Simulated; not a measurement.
Timings for BaCuP2O7: PBE and r²SCAN

The system is a periodic cell of composition BaCuP2O7. A run at the r²SCAN level (22 atoms, 5×3×3 k mesh) needed 1.8 min, on 8 threads of an Arm Neoverse N1. Every run below took under five minutes.

Cell: 22 atoms, space group P-1, edges of 5.231, 7.353 and 7.578 Å, angles of 103°, 90.8° and 95.6°, 12.84 Å³ per atom. Single points with forces, stress and populations, run with an electronic-structure code. Settings: spin-polarised.

Method  Basis                         k mesh  Gap (eV)  Pressure (GPa)  Largest force (eV/Å)  Net moment (μB)  Wall time  Hardware                    Notes
PBE+U   PAW, 420 eV                   3×2×2   1.63      6.9             1.201                 2.00             13 s       8 threads, Arm Neoverse V2  U = 4 eV on Cu
r²SCAN  PAW (an earlier set), 500 eV  5×3×3   1.50      1.4             0.657                 2.00             1.8 min    8 threads, Arm Neoverse N1  also field gradients

No cost ratio is given, since the runs differ in hardware and settings. The forces show that the atoms are well away from equilibrium.

The r²SCAN run was launched with:
    dft run input.yaml --threads 8 --pin off --max-ram 20480MiB --backend cpu --events-out ev --progress --plain --runs-dir out

Times are wall-clock times, each measured once on a shared host, where other jobs can slow it. The times of the program are those of a development build of December 2026. With spin, its times can include a search for a lower state. Gaps are read on the k mesh, which can miss the band edges. Results belong to these settings; their convergence is not shown here.
